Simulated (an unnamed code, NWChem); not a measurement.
# SnH4ClF: results and run times by method

SnH4ClF has 7 atoms, and is taken here as neutral and with spin multiplicity 1. A run at the CCSD(T)/3-21G level (61 basis functions) finished in 45 s in NWChem, on 1 thread of an AMD EPYC 7R43 (Zen 3).

Neighbour distances at the start: Sn–Cl 2.40 Å, Sn–H 1.69 to 1.70 Å, F–H 0.92 Å. No bond of normal length joins SnH3Cl and HF, which come within 2.56 Å. Geometry optimisation, run with the unnamed code. Settings: def2-SVP (78 functions); core potential; BHLYP. Result: energy −776.42228 hartree, dipole 2.34 D.

Another geometry was used too. Neighbour distances: Sn–Cl 2.33 Å, Sn–H 1.70 Å, F–H 0.92 Å. No bond of normal length joins SnH3Cl and HF, which come within 2.47 Å. Single point, computed with NWChem 7.3.0. Settings: 3-21G (61 functions). CCSD(T) (24 frozen orbitals) took 45 s on 1 thread of an AMD EPYC 7R43 (Zen 3). Result: energy −6555.05088 hartree, correlation energy −0.25204 hartree.

The CCSD(T)/3-21G run was launched with `nwchem calc.nw > calc.out`.

Times are wall-clock times, each measured once on a host shared with other jobs, which makes it rough. Results belong to these settings; their convergence is not shown here.
